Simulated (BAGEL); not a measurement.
# How long does B3LYP take for C2H5O2?

C2H5O2 has 9 atoms, and is taken here with a charge of +1 and with spin multiplicity 1. A run at the B3LYP/cc-pVDZ level (81 basis functions) finished in 26 s in BAGEL, on 1 thread of an Intel Xeon at 2.5 GHz (Skylake/Cascade Lake). Every run below took under a minute.

Neighbour distances: C–O 1.27 to 1.42 Å, C–H 1.09 to 1.13 Å. Single points, run with BAGEL 1.2.2. Settings: cc-pVDZ (81 functions); density fitting with qzvpp-jkfit. Hardware for each run: 1 thread of an Intel Xeon at 2.5 GHz (Skylake/Cascade Lake).

| Method | Energy (hartree) | HOMO–LUMO gap (eV) | Wall time |
| --- | --- | --- | --- |
| HF | −227.87637 | 8.68 | 3.3 s |
| B3LYP | −229.21883 | 2.80 | 26 s |
| PBE0 | −228.96123 | 3.17 | 25 s |

No ratio to HF is drawn for B3LYP or PBE0, because of possibly different loads on the hosts.

The B3LYP run was launched with `BAGEL_NUM_THREADS=1 BAGEL input.json > input.out`.

Each time is the wall time of a single run on a shared host, where other jobs can slow it. Results belong to these settings; their convergence is not shown here.
